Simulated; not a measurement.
# How long does r²SCAN take for ScNbCl6?

The system is a crystal of composition ScNbCl6. A run at the r²SCAN level (8 atoms, 8×8×4 k mesh) needed 3.0 min, on 1 thread of an Intel Xeon Platinum 8488C (Sapphire Rapids).

Cell: 8 atoms, space group P4/mmm, edges of 4.944, 4.944 and 9.950 Å, angles of 90°, 30.40 Å³ per atom. Single points with forces, stress and populations, computed with an electronic-structure code. Hardware for each run: 1 thread of an Intel Xeon Platinum 8488C (Sapphire Rapids).

| Method | Basis | k mesh | Gap (eV) | Pressure (GPa) | Largest force (eV/Å) | Net moment (μB) | Wall time | Notes |
| --- | --- | --- | --- | --- | --- | --- | --- | --- |
| PBE | PAW, 420 eV | 4×4×2 | none | 0.1 | 0.024 | 1.82 | 21 s | spin-polarised |
| r²SCAN | PAW, 500 eV | 8×8×4 | none | −1.4 | 0.083 | – | 3.0 min | no spin polarisation; also bands on a path, DOS, Bader charges and fields on a grid |

No ratio is drawn from the two times, since the runs differ in settings.

The r²SCAN run was launched with `dft run input.yaml --threads 1 --pin off --max-ram 2560MiB --backend cpu --events-out ev --progress --plain --runs-dir out`.

Each time is the wall time of a single run on a host shared with other jobs, which makes it rough. The times of the program are those of a development build of December 2026. Results belong to these settings; their convergence is not shown here.
